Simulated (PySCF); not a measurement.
# What ωB97X-D and PBE0 cost for C4H8F2O2Si

C4H8F2O2Si (SMILES CO[Si]1(C)OCC1(F)F) has 17 atoms, and is taken here as neutral and with spin multiplicity 1. A run at the PBE0/def2-SVP level (170 basis functions) took 9.5 s in PySCF, on 1 thread of an AMD EPYC 7B13 (Zen 3).

Neighbour distances include: Si–O 1.61 to 1.65 Å, Si–C 1.89 to 1.95 Å, C–F 1.36 to 1.37 Å, C–O 1.40 to 1.43 Å. NMR calculation with field gradients, computed with PySCF 2.14.0 (with in-house routines). Settings: pcSseg-1 (200 functions); density fitting; continuum solvent, tetrahydrofuran. ωB97X-D took 39 s on 1 thread of an AMD EPYC 7B13 (Zen 3). Result: mean C shielding 119.8 ppm, mean H shielding 28.93 ppm, HOMO–LUMO gap 12.25 eV.

The geometry is the same as above. Single point, run with PySCF 2.14.0 (with in-house routines). Settings: def2-SVP (170 functions); density fitting; continuum solvent, tetrahydrofuran. PBE0 took 9.5 s on 1 thread of an AMD EPYC 7B13 (Zen 3). Result: energy −795.79015 hartree, HOMO–LUMO gap 8.59 eV, dipole 3.44 D.

Times are wall-clock times, each measured once on a shared host, where other jobs can slow it. Results belong to these settings; their convergence is not shown here.
